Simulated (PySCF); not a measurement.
# Timings for C7H10O4: PBE0 and HSE06

C7H10O4 (SMILES CC(=O)OC1CCCOC1=O) has 21 atoms, and is taken here as neutral and with spin multiplicity 1. A run at the HSE06/cc-pVDZ level (204 basis functions) needed 37 s in PySCF, on 1 thread of an Intel Xeon 6975P-C (Granite Rapids). Every run below took under a minute.

Neighbour distances: C–O 1.20 to 1.43 Å, C–C 1.50 to 1.54 Å, C–H 1.09 to 1.10 Å. NMR calculation, run with PySCF 2.14.0 (with in-house routines). Settings: 6-31G* (174 functions); density fitting. PBE0 took 22 s on 1 thread of an Intel Xeon 6975P-C (Granite Rapids). Result: mean C shielding 122.2 ppm, mean H shielding 29.57 ppm, HOMO–LUMO gap 7.57 eV.

The geometry is the same as above. Single point, computed with PySCF 2.14.0 (with in-house routines). Settings: cc-pVDZ (204 functions); density fitting. HSE06 took 37 s on 1 thread of an Intel Xeon 6975P-C (Granite Rapids). Result: energy −573.12873 hartree, HOMO–LUMO gap 6.76 eV, dipole 4.68 D.

Each time is the wall time of a single run on a shared host, where other jobs can slow it. Results belong to these settings; their convergence is not shown here.
